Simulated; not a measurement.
# What PBE and CCSDT(Q) cost for CNSi

CNSi has 3 atoms, and is taken here with a charge of +1 and with spin multiplicity 3, which need not be its ground state. A run at the CCSDT(Q)/cc-pVTZ level (94 basis functions) needed 85 s, on one NVIDIA H100 GPU and 2 threads of an AMD EPYC 7R13 (Zen 3). Every run below took under five minutes.

Neighbour distances: Si–C 1.84 Å, C–N 1.16 Å. Single points, run with an electronic-structure code. Settings: unrestricted.

| Method | Basis | Energy (hartree) | Correlation energy (hartree) | Wall time | Hardware | Notes |
| --- | --- | --- | --- | --- | --- | --- |
| LDA | cc-pVTZ (94 functions) | −379.92926 | – | 19 s | 1 × NVIDIA H100 + 2 threads, AMD EPYC 7R13 (Zen 3) |  |
| PBE | cc-pVTZ (94 functions) | −381.63129 | – | 16 s | 1 × NVIDIA H100 + 2 threads, AMD EPYC 7R13 (Zen 3) |  |
| r²SCAN | cc-pVTZ (94 functions) | −381.80296 | – | 5.5 s | 1 × NVIDIA H100 + 2 threads, AMD EPYC 7R13 (Zen 3) |  |
| HF | cc-pVTZ (94 functions) | −380.83879 | – | 8.5 s | 1 thread, AMD EPYC 7R13 (Zen 3) |  |
| B3LYP | cc-pVTZ (94 functions) | −381.89542 | – | 7.5 s | 1 × NVIDIA H100 + 2 threads, AMD EPYC 7R13 (Zen 3) |  |
| PBE0 | cc-pVTZ (94 functions) | −381.64245 | – | 3.4 s | 1 × NVIDIA H100 + 2 threads, AMD EPYC 7R13 (Zen 3) |  |
| ωB97M-V | cc-pVTZ (94 functions) | −381.83039 | – | 9.5 s | 1 × NVIDIA H100 + 2 threads, AMD EPYC 7R13 (Zen 3) |  |
| B2PLYP | cc-pVTZ (94 functions) | −381.69272 | – | 6.0 s | 1 × NVIDIA H100 + 2 threads, AMD EPYC 7R13 (Zen 3) | 7 frozen orbitals |
| RPA@PBE | cc-pVTZ (94 functions) | −381.43613 | −0.66097 | 21 s | 1 × NVIDIA H100 + 2 threads, AMD EPYC 7R13 (Zen 3) | 7 frozen orbitals |
| CCSD(T) | cc-pVTZ (94 functions) | −381.24680 | −0.40800 | 33 s | 1 × NVIDIA H100 + 2 threads, AMD EPYC 7R13 (Zen 3) | 7 frozen orbitals |
| CCSD(T) | def2-QZVPP (184 functions) | −381.27827 | −0.42866 | 3.9 min | 4 threads, Arm Neoverse V2 | 7 frozen orbitals |
| CCSDT(Q) | cc-pVTZ (94 functions) | −381.25192 | −0.41312 | 85 s | 1 × NVIDIA H100 + 2 threads, AMD EPYC 7R13 (Zen 3) | 7 frozen orbitals |

No ratio to PBE/cc-pVTZ is drawn for the higher levels, because of different hardware or settings or searches for a lower state. CCSDT(Q)/cc-pVTZ lies 5.12 millihartree below CCSD(T)/cc-pVTZ. The T1 diagnostic reaches 0.069, so coupled cluster is less dependable here than usual.

The CCSDT(Q)/cc-pVTZ run was launched with `dft run in.yaml --threads 2 --pin off --events-out ev --progress --plain --max-ram 16896MiB --backend cuda --devices 0, --max-vram 18GiB`.

Each time is the wall time of a single run on a host shared with other jobs, which makes it rough. Other jobs may have used the GPU too. The times of the program are those of a development build of December 2026. Unless noted, its times include a search for a lower state from other starts. The results hold for the settings shown, and need not be converged.
